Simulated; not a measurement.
# How long does CCSD(T) take for CH4NSi?

CH4NSi has 7 atoms, and is taken here as neutral and with spin multiplicity 2. A run at the CCSD(T)/def2-TZVPP level (160 basis functions) finished in 1.8 min, on 2 threads of an Arm Neoverse N1. Every run below took under five minutes.

Neighbour distances include: Si–N 2.01 Å, Si–C 1.83 Å, C–N 1.46 Å, Si–H 1.53 Å. Single points, computed with an electronic-structure code. Settings: def2-TZVPP (160 functions); unrestricted. Each one ran with 2 threads of an Arm Neoverse N1.
- PBE-D4: 4.7 s; energy −384.42098 hartree
- r²SCAN-D4: 10 s; energy −384.60266 hartree
- B3LYP-D4: 6.0 s; energy −384.71425 hartree
- PBE0-D4: 6.0 s; energy −384.45249 hartree
- ωB97M-V: 18 s; energy −384.61783 hartree
- CCSD(T) (7 frozen orbitals): 1.8 min; energy −384.03607 hartree, correlation energy −0.52315 hartree

No ratio to PBE-D4 is drawn for the higher levels, because of different settings or searches for a lower state.

The CCSD(T) run was launched with `dft run in.yaml --threads 2 --pin off --events-out ev --progress --plain --max-ram 4352MiB`.

Each time is the wall time of a single run on a shared host, where other jobs can slow it. The program was a development build of December 2026, and later builds may differ in speed. Unless noted, its times include a search for a lower state from other starts. The results hold for the settings shown, and need not be converged.
